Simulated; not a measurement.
# How long does B3LYP take for AlN2H7SO?

AlN2H7SO has 12 atoms, and is taken here as neutral and with spin multiplicity 1. A geometry optimisation at the B3LYP-D4/def2-SVP level (113 basis functions) needed 49 s, on 4 threads of an Arm Neoverse V1. Every run below took under five minutes.

Neighbour distances at the start include: Al–O 1.76 Å, Al–N 1.77 Å, S–H 1.35 to 1.38 Å, O–H 0.96 Å. No bond of normal length joins AlN2H5O and H2S, which come within 2.21 Å. Geometry optimisation, computed with an electronic-structure code. Settings: def2-SVP (113 functions). B3LYP-D4 took 49 s on 4 threads of an Arm Neoverse V1. Result: energy −829.40191 hartree, dipole 0.75 D.

Neighbour distances at the start include: Al–O 1.82 Å, Al–N 1.78 to 1.79 Å, S–H 1.36 to 1.37 Å, O–H 0.97 Å. No bond of normal length joins AlN2H5O and H2S, which come within 2.27 Å. Geometry optimisation, run with an electronic-structure code. Settings: def2-SVP (113 functions). PBE took 73 s on 2 threads of an Intel Xeon Platinum 8375C (Ice Lake). Result: energy −828.85996 hartree, dipole 3.98 D.

The B3LYP-D4 run was launched with `dft run input.yaml --threads 4 --pin off --max-ram 5120MiB --backend cpu --events-out ev --progress --plain --runs-dir out`.

Times are wall-clock times, each measured once on a shared host, where other jobs can slow it. The times of the program are those of a development build of December 2026. Unless noted, its times include a search for a lower state from other starts. The results hold for the settings shown, and need not be converged.
